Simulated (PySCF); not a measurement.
# How long does PBE0 take for C6H10ClF?

C6H10ClF (SMILES FC1CCCCC1Cl) has 18 atoms, and is taken here as neutral and with spin multiplicity 1. A run at the PBE0/pcSseg-1 level (193 basis functions) took 15 s in PySCF, on 1 thread of an Arm Neoverse V1.

Neighbour distances: C–Cl 1.79 Å, C–F 1.38 Å, C–C 1.52 to 1.55 Å, C–H 1.09 to 1.10 Å. The geometry need not be a minimum. Single points, run with PySCF 2.14.0 (with in-house routines). Settings: pcSseg-1 (193 functions); density fitting.

| Method | Energy (hartree) | HOMO–LUMO gap (eV) | Dipole (D) | Wall time | Hardware |
| --- | --- | --- | --- | --- | --- |
| revPBE | −794.44938 | 6.52 | 3.18 | 24 s | 1 thread, Arm Neoverse V2 |
| PBE0 | −794.11413 | 8.85 | 3.38 | 15 s | 1 thread, Arm Neoverse V1 |

No cost ratio is given, since the runs differ in hardware.

Each time is the wall time of a single run on a shared host, where other jobs can slow it. The results hold for the settings shown, and need not be converged.
